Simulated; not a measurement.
# C4H11AlGe: results and run times by method

C4H11AlGe (SMILES C=C[CH2][Al]([CH3])[GeH3]) has 17 atoms, and is taken here as neutral and with spin multiplicity 1. A run at the r²SCAN-D4/def2-SVP level (161 basis functions) needed 8.1 s, on 2 threads of an Intel Xeon at 2.5 GHz (Skylake/Cascade Lake).

Neighbour distances include: Al–Ge 2.45 Å, Al–C 1.98 to 2.01 Å, C–C 1.33 to 1.49 Å, Ge–H 1.51 Å. Single points, computed with an electronic-structure code. Hardware for each run: 2 threads of an Intel Xeon at 2.5 GHz (Skylake/Cascade Lake).
- r²SCAN-D4 (def2-SVP, 161 functions; no search from other starts): 8.1 s; energy −2477.86685 hartree, HOMO–LUMO gap 3.55 eV
- HF (STO-3G, 58 functions): 1.5 s; energy −2446.81572 hartree

No cost ratio is given, since the runs differ in settings.

The r²SCAN-D4/def2-SVP run was launched with `dft run input.yaml --threads 2 --pin off --max-ram 5220MiB --events-out events.jsonl --progress --plain --runs-dir runs`.

Each time is the wall time of a single run on a host shared with other jobs, which makes it rough. The times of the program are those of a development build of December 2026. Unless noted, its times include a search for a lower state from other starts. The results hold for the settings shown, and need not be converged.
